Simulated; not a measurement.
# What PBE and r²SCAN cost for CaMg3

The system is a crystal of composition CaMg3. A relaxation of cell and atoms at the r²SCAN level (8 atoms, 6×6×8 k mesh) needed 2.7 min, on 1 thread of a virtual AMD Turin (Zen 5).

Starting cell: 8 atoms, space group P6_3/mmc, edges of 6.811, 6.811 and 5.316 Å, angles of 90°, 90° and 120°, 26.70 Å³ per atom. Relaxations of cell and atoms, computed with an electronic-structure code. Settings: a 6×6×8 k mesh; no spin polarisation.
- PBE (plane waves to 420 eV with PAW): 67 s on 1 thread of an Arm Neoverse V1; relaxed volume 26.99 Å³/atom, no gap
- r²SCAN (plane waves to 500 eV with PAW): 2.7 min on 1 thread of a virtual AMD Turin (Zen 5); relaxed volume 26.85 Å³/atom, no gap

No cost ratio is given, since the runs differ in hardware and settings.

The r²SCAN run was launched with `dft run input.yaml --threads 1 --pin off --max-ram 3072MiB --backend cpu --events-out ev --progress --plain --runs-dir out`.

Each time is the wall time of a single run on a host shared with other jobs, which makes it rough. The times of the program are those of a development build of December 2026. The results hold for the settings shown, and need not be converged.
